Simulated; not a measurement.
How long does r²SCAN take for C4H4F4O?

C4H4F4O (SMILES FC1OC1CC(F)(F)F) has 13 atoms, and is taken here as neutral and with spin multiplicity 1. A run at the r²SCAN-D4/def2-SVP level (146 basis functions) finished in 2.0 s, on 4 threads of an Arm Neoverse V1. Every run below took under ten seconds.

Neighbour distances: C–F 1.34 to 1.35 Å, C–O 1.37 to 1.41 Å, C–C 1.47 to 1.52 Å, C–H 1.08 to 1.09 Å. Single points, run with an electronic-structure code. Each one ran with 4 threads of an Arm Neoverse V1.

Method     Basis                     Energy (hartree)  Wall time  Notes
r²SCAN-D4  def2-SVP (146 functions)  −628.63536        2.0 s      no search from other starts
HF         STO-3G (49 functions)     −617.92462        0.22 s

No ratio is drawn from the two times, since the runs differ in settings.

The r²SCAN-D4/def2-SVP run was launched with:
    dft run input.yaml --threads 4 --pin off --max-ram 7830MiB --events-out events.jsonl --progress --plain --runs-dir runs

Times are wall-clock times, each measured once on a host shared with other jobs, which makes it rough. The times of the program are those of a development build of December 2026. Unless noted, its times include a search for a lower state from other starts. Results belong to these settings; their convergence is not shown here.
